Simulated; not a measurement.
# Timings for C2H3AlF: r²SCAN, CCSD(T) and more

C2H3AlF (SMILES C=[CH][Al+][F]) has 7 atoms, and is taken here with a charge of +1 and with spin multiplicity 1. A run at the CCSD(T)/def2-TZVP level (148 basis functions) took 66 s, on 1 thread of an AMD EPYC (Zen 3). Every run below took under five minutes.

Neighbour distances: Al–F 1.64 Å, Al–C 1.91 Å, C–C 1.36 Å, C–H 1.10 to 1.11 Å. Single points, computed with an electronic-structure code. Hardware for each run: 1 thread of an AMD EPYC (Zen 3).
- PBE0 (def2-TZVPD, 184 functions; also forces): 13 s; energy −419.80433 hartree, HOMO–LUMO gap 6.06 eV
- CCSD(T) (def2-TZVP, 148 functions; 8 frozen orbitals): 66 s; energy −419.34965 hartree, correlation energy −0.65946 hartree

No cost ratio is given, since the runs differ in settings.

Another geometry was used too. Neighbour distances: Al–F 1.62 Å, Al–C 1.97 Å, C–C 1.33 Å, C–H 1.08 to 1.09 Å. Single point, computed with an electronic-structure code. Settings: def2-SVP (75 functions); no search from other starts. r²SCAN-D4 took 3.6 s on 1 thread of an AMD EPYC (Zen 3). Result: energy −419.69326 hartree.

The CCSD(T)/def2-TZVP run was launched with `dft run input.yaml --threads 1 --pin off --max-ram 2610MiB --events-out events.jsonl --progress --plain --runs-dir runs`.

Each time is the wall time of a single run on a shared host, where other jobs can slow it. The times of the program are those of a development build of December 2026. Unless noted, its times include a search for a lower state from other starts. Results belong to these settings; their convergence is not shown here.
